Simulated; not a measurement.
# ZnSi2Cl: results and run times by method

ZnSi2Cl has 4 atoms, and is taken here with a charge of +1 and with spin multiplicity 3, which need not be its ground state. A run at the PBE0/def2-TZVPD level (183 basis functions) needed 36 s, on 1 thread of an Intel Xeon Platinum 8259CL (Cascade Lake).

Neighbour distances: Zn–Si 2.60 Å, Si–Cl 2.08 Å, Si–Si 2.44 Å. Single point with forces, computed with an electronic-structure code. Settings: def2-TZVPD (183 functions); unrestricted. PBE0 took 36 s on 1 thread of an Intel Xeon Platinum 8259CL (Cascade Lake). Result: energy −2817.66102 hartree.

Another geometry was used too. Neighbour distances: Zn–Si 2.43 Å, Si–Cl 2.15 Å, Si–Si 2.37 Å. Single point, computed with an electronic-structure code. Settings: def2-SVP (85 functions); unrestricted; no search from other starts. r²SCAN-D4 took 8.4 s on 1 thread of an Intel Xeon Platinum 8259CL (Cascade Lake). Result: energy −2817.56416 hartree.

The PBE0/def2-TZVPD run was launched with `dft run input.yaml --threads 1 --pin off --max-ram 2610MiB --events-out events.jsonl --progress --plain --runs-dir runs`.

Each time is the wall time of a single run on a shared host, where other jobs can slow it. The program was a development build of December 2026, and later builds may differ in speed. Unless noted, its times include a search for a lower state from other starts. Results belong to these settings; their convergence is not shown here.
